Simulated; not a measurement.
# How long does r²SCAN take for BSi4?

The system is a crystal of composition BSi4. A run at the r²SCAN level (10 atoms, 8×8×8 k mesh) took 29 s, on 1 thread of an Intel Xeon 6975P-C (Granite Rapids).

Cell: 10 atoms, space group I4_1/a, edges of 6.312 Å, angles of 99.4°, 99.4° and 132.2°, 17.03 Å³ per atom. Single points with forces and stress, computed with an electronic-structure code. Settings: an 8×8×8 k mesh; no spin polarisation. Hardware for each run: 1 thread of an Intel Xeon 6975P-C (Granite Rapids).

| Method | Basis | Gap (eV) | Pressure (GPa) | Largest force (eV/Å) | Wall time | Notes |
| --- | --- | --- | --- | --- | --- | --- |
| PBE | PAW, 420 eV | none | 0.0 | 0.004 | 3.7 min | also bands on a path, DOS, Bader charges, populations and fields on a grid |
| r²SCAN | PAW, 500 eV | none | −1.2 | 0.066 | 29 s |  |

No cost ratio is given, since the runs differ in settings.

The r²SCAN run was launched with `dft run input.yaml --threads 1 --pin off --max-ram 2560MiB --backend cpu --events-out ev --progress --plain --runs-dir out`.

Each time is the wall time of a single run on a shared host, where other jobs can slow it. The times of the program are those of a development build of December 2026. The results hold for the settings shown, and need not be converged.
